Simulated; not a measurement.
# The cost of calculations on B33N31

The system is a supercell of composition B33N31 with a charge of −1 per cell. A run at the HSE06 level (64 atoms, 1×1×1 shifted k mesh) took 1.8 min, on 7 threads of an Arm Neoverse V2. Every run below took under five minutes.

Starting cell: 64 atoms, edges of 7.212 Å, angles of 90°, 5.86 Å³ per atom. Relaxation of the atoms, run with an electronic-structure code. Further output: populations. Settings: plane waves to 420 eV with PAW; a 1×1×1 shifted k mesh; spin-polarised; symmetry off. PBEsol took 37 s on 7 threads of an Arm Neoverse V2. Result: gap 0.69 eV, net moment 1.00 μB.

Cell: 64 atoms, edges of 7.212 Å, angles of 90°, 5.86 Å³ per atom. Its atoms' positions may differ from those above. Single point with forces, populations and analysis of states, computed with an electronic-structure code. Settings: plane waves to 420 eV with PAW; a 1×1×1 shifted k mesh; spin-polarised; symmetry off. HSE06 took 1.8 min on 7 threads of an Arm Neoverse V2. Result: gap 2.04 eV, largest force 0.341 eV/Å, net moment 1.00 μB.

The HSE06 run was launched with `dft run in.yaml --threads 7 --pin off --max-ram 13300MiB --runs-dir r --events-out ev --progress --plain`.

Each time is the wall time of a single run on a host shared with other jobs, which makes it rough. The times of the program are those of a development build of December 2026. With spin, its times can include a search for a lower state. Gaps lie between the cell's highest filled and lowest empty level on the k mesh. The 1×1×1 mesh is coarse, and a denser one would cost more. Results belong to these settings; their convergence is not shown here.
